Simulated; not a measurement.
# How long does r²SCAN take for As2S3?

The system is a crystal of composition As2S3. A run at the r²SCAN level (10 atoms, 12×12×4 k mesh) needed 7.8 min, on 1 thread of an AMD EPYC 9R14 (Zen 4). Every run below took under ten minutes.

Cell: 10 atoms, space group Cmcm, edges of 7.667, 7.667 and 10.535 Å, angles of 90°, 90° and 153.1°, 28.04 Å³ per atom. Single points with forces, stress, bands on a path, DOS, Bader charges, populations and fields on a grid, computed with an electronic-structure code. Settings: a 12×12×4 k mesh; no spin polarisation. Each run used 1 thread of an AMD EPYC 9R14 (Zen 4).
- PBE (plane waves to 420 eV with PAW): 4.9 min; no gap, pressure 0.0 GPa, largest force 0.004 eV/Å
- PBEsol (plane waves to 420 eV with PAW): 4.8 min; no gap, pressure −2.1 GPa, largest force 0.259 eV/Å
- r²SCAN (plane waves to 500 eV with PAW): 7.8 min; no gap, pressure −1.2 GPa, largest force 0.162 eV/Å

No ratio to PBE is drawn for r²SCAN, since the runs differ in settings.

The r²SCAN run was launched with `dft run input.yaml --threads 1 --pin off --max-ram 2560MiB --backend cpu --events-out ev --progress --plain --runs-dir out`.

Each time is the wall time of a single run on a shared host, where other jobs can slow it. The program was a development build of December 2026, and later builds may differ in speed. Results belong to these settings; their convergence is not shown here.
